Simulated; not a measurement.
# CH2BrCl3: results and run times by method

CH2BrCl3 has 7 atoms, and is taken here as neutral and with spin multiplicity 1. A geometry optimisation at the PBE0-D4/def2-SVPD level (158 basis functions) took 3.7 min, on 1 thread of an Arm Neoverse N1. Every run below took under five minutes.

Neighbour distances at the start: C–Cl 1.78 to 1.80 Å, Br–H 1.45 Å, C–H 1.10 Å. No bond of normal length joins HBr and CHCl3, which come within 2.43 Å. Geometry optimisations, computed with an electronic-structure code. Settings: def2-SVPD (158 functions).

| Method | Energy (hartree) | Dipole (D) | Wall time | Hardware |
| --- | --- | --- | --- | --- |
| PBE-D4 | −3992.31306 | 2.58 | 52 s | 1 thread, Arm Neoverse V2 |
| BHLYP-D4 | −3993.27110 | 2.46 | 1.8 min | 1 thread, Arm Neoverse V2 |
| PBE0-D4 | −3992.51282 | 2.55 | 3.7 min | 1 thread, Arm Neoverse N1 |

No ratio to PBE-D4 is drawn for BHLYP-D4 or PBE0-D4, because of different hardware or possibly different numbers of steps.

The PBE0-D4 run was launched with `dft run input.yaml --threads 1 --pin off --max-ram 2560MiB --backend cpu --events-out ev --progress --plain --runs-dir out`.

Times are wall-clock times, each measured once on a host shared with other jobs, which makes it rough. The program was a development build of December 2026, and later builds may differ in speed. Unless noted, its times include a search for a lower state from other starts. Results belong to these settings; their convergence is not shown here.
